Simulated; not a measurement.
# TiPbP2O8 at 2 levels of theory: results, times and hardware

The system is a periodic cell of composition TiPbP2O8. A run at the r²SCAN level (24 atoms, 5×5×3 k mesh) needed 1.7 min, on 1 thread of an Intel Xeon 6975P-C (Granite Rapids). Every run below took under five minutes.

Cell: 24 atoms, space group C2/c, edges of 8.835, 8.835 and 8.321 Å, angles of 114.8°, 114.8° and 34.5°, 13.75 Å³ per atom. Single points with forces, stress, populations and field gradients, computed with an electronic-structure code. Settings: a 5×5×3 k mesh; no spin polarisation. Hardware for each run: 1 thread of an Intel Xeon 6975P-C (Granite Rapids).

| Method | Basis | Gap (eV) | Pressure (GPa) | Largest force (eV/Å) | Wall time |
| --- | --- | --- | --- | --- | --- |
| PBE | PAW, 420 eV | 2.65 | 0.1 | 0.225 | 51 s |
| r²SCAN | PAW, 500 eV | 2.97 | −4.9 | 0.680 | 1.7 min |

No ratio is drawn from the two times, since the runs differ in settings.

The r²SCAN run was launched with `dft run input.yaml --threads 1 --pin off --max-ram 2560MiB --backend cpu --events-out ev --progress --plain --runs-dir out`.

Each time is the wall time of a single run on a shared host, where other jobs can slow it. The times of the program are those of a development build of December 2026. Gaps are read on the k mesh, which can miss the band edges. The results hold for the settings shown, and need not be converged.
